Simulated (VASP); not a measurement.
# How long does r²SCAN take for GeSi3O8?

The system is a crystal of composition GeSi3O8. A run at the r²SCAN level (12 atoms, 6×6×4 k mesh) took 19 min in VASP, with 1 MPI rank on an AMD EPYC (Zen 5).

Cell: 12 atoms, space group P-4, edges of 5.005, 5.005 and 7.475 Å, angles of 90°, 15.60 Å³ per atom. Single points with forces and stress, computed with VASP 6.6.1. Settings: a 6×6×4 k mesh; no spin polarisation. Each run used 1 MPI rank on an AMD EPYC (Zen 5).

| Method | Basis | Gap (eV) | Pressure (GPa) | Largest force (eV/Å) | Wall time |
| --- | --- | --- | --- | --- | --- |
| LDA | PAW (Ge_d, O, Si), 600 eV | 4.86 | −5.6 | 0.421 | 4.0 min |
| PBE | PAW (Ge_d, O, Si), 600 eV | 5.03 | −0.2 | 0.080 | 5.3 min |
| r²SCAN | PAW (Ge_d, O, Si), 660 eV | 5.67 | −4.6 | 0.371 | 19 min |

No ratio to PBE is drawn for r²SCAN, since the runs differ in settings. The time of r²SCAN includes a first step with PBE, which took 5.0 min.

Each step of the r²SCAN run was launched with `mpirun -np 1 vasp_std > vasp.out`.

Each time is the wall time of a single run on a shared host, where other jobs can slow it. Gaps are read on the k mesh, which can miss the band edges. The results hold for the settings shown, and need not be converged.
